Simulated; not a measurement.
Timings for B2H2O4: PBE, CCSD(T) and more

B2H2O4 (SMILES O=BO.O=BO) has 8 atoms, and is taken here as neutral and with spin multiplicity 1. A run at the CCSD(T)/6-31G* level (94 basis functions) took 26 s, on 1 thread of an Intel Xeon at 2.5 GHz (Skylake/Cascade Lake). Every run below took under a minute.

Neighbour distances: B–O 1.20 to 1.30 Å, O–H 0.96 Å. No bond of normal length joins BHO2 and BHO2, which come within 2.16 Å. Single points, run with an electronic-structure code. Settings: 6-31G* (94 functions). Each run used 1 thread of an Intel Xeon at 2.5 GHz (Skylake/Cascade Lake).

Method        Energy (hartree)  Correlation energy (hartree)  Wall time  Notes
PBE-D3(BJ)    −351.58321        –                             3.3 s
PBEsol        −350.33992        –                             2.9 s
B97M-V        −351.90669        –                             12 s
r²SCAN-D4     −351.79390        –                             5.1 s
HF            −350.17927        –                             1.5 s
BHLYP-D3(BJ)  −351.81667        –                             4.2 s
ωB97M-V       −351.87889        –                             14 s
ωB97X         −351.88340        –                             11 s
B2PLYP        −351.66875        –                             7.2 s      6 frozen orbitals
MP2           −351.03725        −0.85798                      2.6 s      6 frozen orbitals
RPA@PBE       −351.38743        −1.26655                      6.6 s      6 frozen orbitals
CCSD(T)       −351.07324        −0.89398                      26 s       6 frozen orbitals

At the same numerical settings on the same kind of machine, B2PLYP took about 2.2 times as long as PBE-D3(BJ), MP2 about 0.78 times and RPA@PBE about 2.0 times. A ratio under one can come from fewer iterations or a quieter host. No ratio to PBE-D3(BJ) is drawn for CCSD(T), since the runs differ in settings. MP2 gives 96 % of the correlation energy of CCSD(T).

The CCSD(T) run was launched with:
    dft run input.yaml --threads 1 --pin off --max-ram 2610MiB --events-out events.jsonl --progress --plain --runs-dir runs

Times are wall-clock times, each measured once on a shared host, where other jobs can slow it. The program was a development build of December 2026, and later builds may differ in speed. Unless noted, its times include a search for a lower state from other starts. The results hold for the settings shown, and need not be converged.
